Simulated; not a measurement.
# How long does PBE0 take for C4H14I2NiP2?

C4H14I2NiP2 has 23 atoms, and is taken here with a charge of +1 and with spin multiplicity 2. A run at the PBE0-D4/def2-TZVP level (427 basis functions) needed 1.8 min, on 6 threads of an Intel Xeon at 2.5 GHz, building on an earlier run.

Neighbour distances include: I–I 3.16 Å, Ni–I 2.52 Å, Ni–P 2.14 Å, C–P 1.82 Å. Single points, computed with an electronic-structure code. Settings: def2-TZVP (427 functions); unrestricted; no search from other starts; core potential; started from an earlier run. Each run used 6 threads of an Intel Xeon at 2.5 GHz.

| Method | Energy (hartree) | Wall time |
| --- | --- | --- |
| PBE-D4 | −2946.55615 | 30 s |
| PBE0-D4 | −2946.65980 | 1.8 min |

No cost ratio is given, because of a start from an earlier run.

The PBE0-D4 run was launched with `dft run in.yaml --threads 6 --pin off --events-out ev --progress --plain --max-ram 7833MiB`.

Times are wall-clock times, each measured once on a host shared with other jobs, which makes it rough. The times of the program are those of a development build of December 2026. The results hold for the settings shown, and need not be converged.
